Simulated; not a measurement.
How long does PBE0 take for MoNCl3?

MoNCl3 has 5 atoms, and is taken here as neutral and with spin multiplicity 3, which need not be its ground state. A run at the PBE0-D4/def2-TZVP level (182 basis functions) needed 21 s, on 4 threads of an Arm Neoverse V1.

Neighbour distances: Mo–Cl 2.27 Å, Mo–N 1.62 Å. Single points, computed with an electronic-structure code. Settings: def2-TZVP (182 functions); unrestricted; no search from other starts; core potential. Each one ran with 4 threads of an Arm Neoverse V1.

Method     Energy (hartree)  Wall time  Notes
PBE-D4     −1503.12424       12 s       started from an earlier run
r²SCAN-D4  −1503.62239       29 s       started from an earlier run
PBE0-D4    −1503.16068       21 s

No ratio to PBE-D4 is drawn for r²SCAN-D4 or PBE0-D4, because of different settings or a start from an earlier run.

The PBE0-D4 run was launched with:
    dft run in.yaml --threads 4 --pin off --events-out ev --progress --plain --max-ram 3916MiB

Times are wall-clock times, each measured once on a shared host, where other jobs can slow it. The program was a development build of December 2026, and later builds may differ in speed. Results belong to these settings; their convergence is not shown here.
